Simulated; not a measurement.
# Timings for BSiNH: PBE, RPA@PBE and more

BSiNH has 4 atoms, and is taken here as neutral and with spin multiplicity 2. A run at the RPA@PBE/cc-pVDZ level (51 basis functions) took 9.0 s, on 1 thread of an Arm Neoverse V2. Every run below took under a minute.

Neighbour distances: B–Si 1.93 Å, B–N 1.32 Å, Si–H 1.48 Å. Single points, computed with an electronic-structure code. Settings: cc-pVDZ (51 functions); unrestricted. Each one ran with 1 thread of an Arm Neoverse V2.

| Method | Energy (hartree) | Correlation energy (hartree) | Wall time | Notes |
| --- | --- | --- | --- | --- |
| PBE | −369.29543 | – | 8.5 s |  |
| r²SCAN | −369.46604 | – | 21 s |  |
| HF | −368.52446 | – | 3.0 s |  |
| B3LYP | −369.56146 | – | 3.6 s |  |
| PBE0 | −369.31152 | – | 9.5 s |  |
| ωB97M-V | −369.48195 | – | 11 s |  |
| PBE-QIDH | −369.17453 | – | 21 s | 7 frozen orbitals |
| MP2 | −368.76479 | −0.25232 | 0.36 s | 7 frozen orbitals; no search from other starts |
| RPA@PBE | −369.00597 | −0.57038 | 9.0 s | 7 frozen orbitals |

No ratio to PBE is drawn for the higher levels, because of different settings or searches for a lower state. ⟨S²⟩ of the unrestricted determinant reaches 1.86, against 0.75 for a pure spin state.

The RPA@PBE run was launched with `dft run in.yaml --threads 1 --pin off --events-out ev --progress --plain --max-ram 2393MiB`.

Each time is the wall time of a single run on a shared host, where other jobs can slow it. The times of the program are those of a development build of December 2026. Unless noted, its times include a search for a lower state from other starts. The results hold for the settings shown, and need not be converged.
